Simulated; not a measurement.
# How long does r²SCAN take for Al2O3?

The system is a periodic cell of composition Al2O3. A run at the r²SCAN level (120 atoms, 1×1×1 k mesh) took 6.2 s, on one NVIDIA GB300 GPU and 8 threads of an Arm Neoverse V2. Every run below took under ten seconds.

Cell: 120 atoms, space group P1, edges of 9.281, 9.281 and 13.014 Å, angles of 90°, 90° and 120°, 8.09 Å³ per atom. Single points with forces, populations and analysis of states, computed with an electronic-structure code. Settings: a 1×1×1 k mesh; no spin polarisation. Each run used one NVIDIA GB300 GPU and 8 threads of an Arm Neoverse V2.

| Method | Basis | Gap (eV) | Largest force (eV/Å) | Wall time |
| --- | --- | --- | --- | --- |
| PBE | PAW, 420 eV | 5.58 | 6.964 | 4.3 s |
| r²SCAN | PAW, 500 eV | 6.44 | 7.080 | 6.2 s |

No cost ratio is given, since the runs differ in settings. The forces show that the atoms are well away from equilibrium.

The r²SCAN run was launched with `dft run in.yaml --threads 8 --pin off --max-ram 118750MiB --runs-dir r --events-out ev --progress --plain --backend cuda --devices 0,`.

Each time is the wall time of a single run on a host shared with other jobs, which makes it rough. Other jobs may have used the GPU too. The times of the program are those of a development build of December 2026. Gaps are read on the k mesh, which can miss the band edges. The 1×1×1 mesh is coarse, and a denser one would cost more. Results belong to these settings; their convergence is not shown here.
